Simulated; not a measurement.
The cost of calculations on InSiOBrF

InSiOBrF (SMILES F[Si][O][In][Br]) has 5 atoms, and is taken here as neutral and with spin multiplicity 2. A run at the r²SCAN-D4/def2-SVP level (104 basis functions) needed 4.2 s, on 2 threads of an Intel Xeon Platinum 8259CL (Cascade Lake).

Neighbour distances: In–Br 2.65 Å, In–O 2.30 Å, Si–F 1.65 Å, Si–O 1.53 Å. Single points, run with an electronic-structure code. Settings: unrestricted. Each one ran with 2 threads of an Intel Xeon Platinum 8259CL (Cascade Lake).

Method     Basis                     Energy (hartree)  Wall time  Notes
r²SCAN-D4  def2-SVP (104 functions)  −3228.39171       4.2 s      no search from other starts; core potential
HF         STO-3G (64 functions)     −8685.07556       4.8 s

No ratio is drawn from the two times, since the runs differ in settings.

The r²SCAN-D4/def2-SVP run was launched with:
    dft run input.yaml --threads 2 --pin off --max-ram 4350MiB --events-out events.jsonl --progress --plain --runs-dir runs

Times are wall-clock times, each measured once on a shared host, where other jobs can slow it. The program was a development build of December 2026, and later builds may differ in speed. Unless noted, its times include a search for a lower state from other starts. The results hold for the settings shown, and need not be converged.
